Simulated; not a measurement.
# How long does PBE0 take for W3O8?

W3O8 has 11 atoms, and is taken here with a charge of −1 and with spin multiplicity 2. A run at the PBE0-D4/def2-TZVP level (368 basis functions) finished in 6.7 min, on 4 threads of an Arm Neoverse V2. Every run below took under ten minutes.

Neighbour distances: W–W 3.09 to 3.35 Å, W–O 1.70 to 1.98 Å. Single points, run with an electronic-structure code. Settings: def2-TZVP (368 functions); unrestricted; no search from other starts; core potential. Each run used 4 threads of an Arm Neoverse V2.
- PBE-D4 (started from an earlier run): 1.7 min; energy −803.57462 hartree
- r²SCAN-D4 (started from an earlier run): 3.7 min; energy −803.84974 hartree
- PBE0-D4: 6.7 min; energy −803.30804 hartree

No ratio to PBE-D4 is drawn for r²SCAN-D4 or PBE0-D4, because of different settings or a start from an earlier run.

The PBE0-D4 run was launched with `dft run in.yaml --threads 4 --pin off --events-out ev --progress --plain --max-ram 6963MiB`.

Times are wall-clock times, each measured once on a shared host, where other jobs can slow it. The program was a development build of December 2026, and later builds may differ in speed. Results belong to these settings; their convergence is not shown here.
